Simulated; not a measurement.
# The cost of calculations on Si2NHOF

Si2NHOF (SMILES O=[SiH]N=[Si]F) has 6 atoms, and is taken here as neutral and with spin multiplicity 2. A run at the r²SCAN-D4/def2-SVP level (83 basis functions) finished in 7.5 s, on 1 thread of an Intel Xeon at 2.5 GHz (Skylake/Cascade Lake). Every run below took under ten seconds.

Neighbour distances: Si–F 1.62 Å, Si–O 1.51 Å, Si–N 1.62 to 1.71 Å, Si–H 1.45 Å. Single points, computed with an electronic-structure code. Settings: unrestricted. Hardware for each run: 1 thread of an Intel Xeon at 2.5 GHz (Skylake/Cascade Lake).

| Method | Basis | Energy (hartree) | Wall time | Notes |
| --- | --- | --- | --- | --- |
| r²SCAN-D4 | def2-SVP (83 functions) | −808.89730 | 7.5 s | no search from other starts |
| HF | STO-3G (34 functions) | −797.28040 | 7.5 s |  |

No cost ratio is given, since the runs differ in settings. ⟨S²⟩ of the unrestricted determinant reaches 1.80, against 0.75 for a pure spin state.

The r²SCAN-D4/def2-SVP run was launched with `dft run input.yaml --threads 1 --pin off --max-ram 2610MiB --events-out events.jsonl --progress --plain --runs-dir runs`.

Each time is the wall time of a single run on a shared host, where other jobs can slow it. The times of the program are those of a development build of December 2026. Unless noted, its times include a search for a lower state from other starts. The results hold for the settings shown, and need not be converged.
